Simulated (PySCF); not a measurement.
# How long does CCSD(T) take for SiNH4Cl2?

SiNH4Cl2 has 8 atoms, and is taken here as neutral and with spin multiplicity 2. A run at the CCSD(T)/def2-SVP level (88 basis functions) finished in 42 s in PySCF, on 2 threads of an Intel Xeon 6975P-C (Granite Rapids).

Neighbour distances: Si–Cl 2.05 Å, Si–H 1.48 to 1.55 Å, N–H 1.03 Å. No bond of normal length joins SiH2Cl2 and NH2, which come within 1.59 Å. The geometry comes from a search for a transition state. Single points, computed with PySCF 2.14.0. Settings: unrestricted; density fitting. Each run used 2 threads of an Intel Xeon 6975P-C (Granite Rapids).

| Method | Basis | Energy (hartree) | Correlation energy (hartree) | Dipole (D) | Wall time | Notes |
| --- | --- | --- | --- | --- | --- | --- |
| PBE-D4 | def2-TZVPP (213 functions) | −1266.54120 | – | 0.50 | 14 s |  |
| SVWN5 | def2-TZVPP (213 functions) | −1262.53311 | – | 0.57 | 9.0 s |  |
| r²SCAN-D4 | def2-TZVPP (213 functions) | −1267.01695 | – | 0.51 | 29 s |  |
| B3LYP-D4 | def2-TZVPP (213 functions) | −1267.19461 | – | 0.49 | 16 s |  |
| PBE0-D4 | def2-TZVPP (213 functions) | −1266.64467 | – | 0.54 | 2.7 min |  |
| ωB97M-V | def2-TZVPP (213 functions) | −1267.03027 | – | 0.59 | 64 s |  |
| PBE-QIDH | def2-TZVPP (213 functions) | −1266.37649 | – | – | 1.7 min | 16 frozen orbitals |
| MP2 | def2-TZVPP (213 functions) | −1265.50173 | −0.69998 | – | 42 s | 16 frozen orbitals |
| CCSD(T) | def2-SVP (88 functions) | −1264.89609 | −0.58934 | – | 42 s | 16 frozen orbitals |

At the same numerical settings on the same kind of machine, ωB97M-V/def2-TZVPP took about 4.7 times as long as PBE-D4/def2-TZVPP, PBE-QIDH/def2-TZVPP about 7.7 times and MP2/def2-TZVPP about 3.1 times. No ratio to PBE-D4/def2-TZVPP is drawn for CCSD(T)/def2-SVP, since the runs differ in settings.

The CCSD(T)/def2-SVP run was launched with `python input.py`.

Times are wall-clock times, each measured once on a shared host, where other jobs can slow it. The results hold for the settings shown, and need not be converged.
